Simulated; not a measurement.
# How long does CCSD(T) take for LiSi2H3F?

LiSi2H3F has 7 atoms, and is taken here with a charge of +1 and with spin multiplicity 1. A run at the CCSD(T)/def2-TZVPP level (176 basis functions) finished in 29 s, on 2 threads of an Arm Neoverse V1.

Neighbour distances: Si–Si 2.19 Å, Si–F 1.70 Å, Li–F 1.74 Å, Si–H 1.48 Å. Single points, computed with an electronic-structure code. Settings: def2-TZVPP (176 functions). Each one ran with 2 threads of an Arm Neoverse V1.
- PBE-D4: 2.1 s; energy −687.59625 hartree
- r²SCAN-D4: 4.2 s; energy −687.91188 hartree
- B3LYP-D4: 3.1 s; energy −688.07037 hartree
- PBE0-D4: 2.8 s; energy −687.65144 hartree, HOMO–LUMO gap 3.82 eV
- ωB97M-V: 10 s; energy −687.92743 hartree
- CCSD(T) (11 frozen orbitals): 29 s; energy −686.95273 hartree, correlation energy −0.57699 hartree

With matching settings and hardware, r²SCAN-D4 took about 2.0 times as long as PBE-D4, ωB97M-V about 4.9 times and CCSD(T) about 14 times.

The CCSD(T) run was launched with `dft run in.yaml --threads 2 --pin off --events-out ev --progress --plain --max-ram 4352MiB`.

Each time is the wall time of a single run on a host shared with other jobs, which makes it rough. The times of the program are those of a development build of December 2026. Unless noted, its times include a search for a lower state from other starts. Results belong to these settings; their convergence is not shown here.
